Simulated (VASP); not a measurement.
# Sc3BSn at 3 levels of theory: results, times and hardware

The system is a crystal of composition Sc3BSn. A relaxation of cell and atoms at the r²SCAN level (5 atoms, 7×7×7 k mesh) needed 9.1 min in VASP, with 1 MPI rank on an Intel Xeon.

Starting cell: 5 atoms, space group Pm-3m, edges of 4.571 Å, angles of 90°, 19.10 Å³ per atom. Relaxations of cell and atoms, computed with VASP 6.6.1. Settings: plane waves to 600 eV with PAW (B, Sc_sv, Sn_d); no spin polarisation.
- LDA (4×4×4 shifted mesh): 42 s with 1 MPI rank on an Intel Xeon Platinum 8259CL (Cascade Lake); relaxed volume 18.91 Å³/atom, gap 0.29 eV
- PBEsol-D3(BJ) (4×4×4 shifted mesh): 56 s with 1 MPI rank on an Intel Xeon Platinum 8259CL (Cascade Lake); relaxed volume 18.81 Å³/atom, gap 0.30 eV
- r²SCAN (7×7×7 mesh): 9.1 min with 1 MPI rank on an Intel Xeon; relaxed volume 20.16 Å³/atom, no gap

No ratio to LDA is drawn for r²SCAN, since the runs differ in hardware and settings. The time of r²SCAN includes a first step with PBE, which took 56 s.

Each step of the r²SCAN run was launched with `mpirun -np 1 vasp_std > vasp.out`.

Times are wall-clock times, each measured once on a shared host, where other jobs can slow it. Gaps are read on the k mesh, which can miss the band edges. Results belong to these settings; their convergence is not shown here.
